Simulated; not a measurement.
# The cost of calculations on C7H21N3Si

C7H21N3Si has 32 atoms, and is taken here with a charge of +1 and with spin multiplicity 2. A run at the PBE0-D4/def2-SVP level (263 basis functions) finished in 28 s, on 4 threads of an Arm Neoverse V2. Every run below took under five minutes.

Neighbour distances: Si–N 1.74 Å, Si–C 1.88 Å, C–N 1.44 Å, C–H 1.10 to 1.11 Å. Single points, computed with an electronic-structure code. Settings: def2-SVP (263 functions); unrestricted; no search from other starts. Each run used 4 threads of an Arm Neoverse V2.
- BLYP-D4 (started from an earlier run): 11 s; energy −732.32620 hartree
- PBE-D4 (started from an earlier run): 11 s; energy −731.80394 hartree
- PBE0-D4: 28 s; energy −731.88794 hartree

No ratio to PBE-D4 is drawn for PBE0-D4, since the runs differ in settings.

The starting geometry is the same as above. Geometry optimisation, run with an electronic-structure code. Settings: def2-SVP (263 functions); unrestricted; no search from other starts. r²SCAN-D4 took 2.0 min on 4 threads of an Arm Neoverse V2. Result: energy −732.24315 hartree.

The PBE0-D4 run was launched with `dft run in.yaml --threads 4 --pin off --events-out ev --progress --plain --max-ram 6963MiB`.

Each time is the wall time of a single run on a shared host, where other jobs can slow it. The program was a development build of December 2026, and later builds may differ in speed. Results belong to these settings; their convergence is not shown here.
